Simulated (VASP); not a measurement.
# What PBE and HSE06 cost for HfSnSe3S

The system is a slab of composition HfSnSe3S. A run at the HSE06 level (6 atoms, 6×6×1 k mesh) needed 8.4 min in VASP, on one NVIDIA H100 GPU and 1 MPI rank on an AMD EPYC 7R13 (Zen 3). Every run below took under ten minutes.

Cell: 6 atoms, edges of 3.741, 3.741 and 42.800 Å, angles of 90°, 90° and 120°. Single points with forces and stress, computed with VASP 6.6.1. Settings: plane waves to 400 eV with PAW (Hf_pv, S, Se, Sn_d); a 6×6×1 k mesh; no spin polarisation. Hardware for each run: one NVIDIA H100 GPU and 1 MPI rank on an AMD EPYC 7R13 (Zen 3).
- PBE (also fields on a grid): 45 s; gap 0.06 eV, largest force 0.112 eV/Å
- HSE06: 8.4 min; gap 0.74 eV, largest force 0.498 eV/Å

No ratio is drawn from the two times, since the runs differ in settings. From PBE to HSE06 the gap goes from 0.06 to 0.74 eV. The time of HSE06 includes a first step with PBE, which took 39 s.

Each step of the HSE06 run was launched with `mpirun -np 1 vasp_std > vasp.out`.

Times are wall-clock times, each measured once on a host shared with other jobs, which makes it rough. Other jobs may have used the GPU too. Gaps lie between the cell's highest filled and lowest empty level on the k mesh. Results belong to these settings; their convergence is not shown here.
